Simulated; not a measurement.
# Timings for CuAl3: PBE, r²SCAN and more

The system is a crystal of composition CuAl3. A run at the r²SCAN level (4 atoms, 10×10×16 k mesh) finished in 2.4 min, on 1 thread of an Arm Neoverse V2. Every run below took under five minutes.

Cell: 4 atoms, space group Cmmm, edges of 4.766, 4.766 and 2.827 Å, angles of 90°, 90° and 109.7°, 15.12 Å³ per atom. Single points with forces and stress, computed with an electronic-structure code. Settings: no spin polarisation. Hardware for each run: 1 thread of an Arm Neoverse V2.
- PBE (plane waves to 420 eV with PAW; 4×4×6 mesh): 1.8 s; no gap, pressure 0.3 GPa
- PBEsol (plane waves to 420 eV with PAW; 10×10×16 mesh; also bands on a path, DOS, Bader charges, populations and fields on a grid): 71 s; no gap, pressure −2.7 GPa
- r²SCAN (plane waves to 500 eV with PAW; 10×10×16 mesh; also bands on a path, DOS, Bader charges, populations and fields on a grid): 2.4 min; no gap, pressure −3.1 GPa

No ratio to PBE is drawn for r²SCAN, since the runs differ in settings.

The r²SCAN run was launched with `dft run input.yaml --threads 1 --pin off --max-ram 3072MiB --backend cpu --events-out ev --progress --plain --runs-dir out`.

Each time is the wall time of a single run on a shared host, where other jobs can slow it. The program was a development build of December 2026, and later builds may differ in speed. Results belong to these settings; their convergence is not shown here.
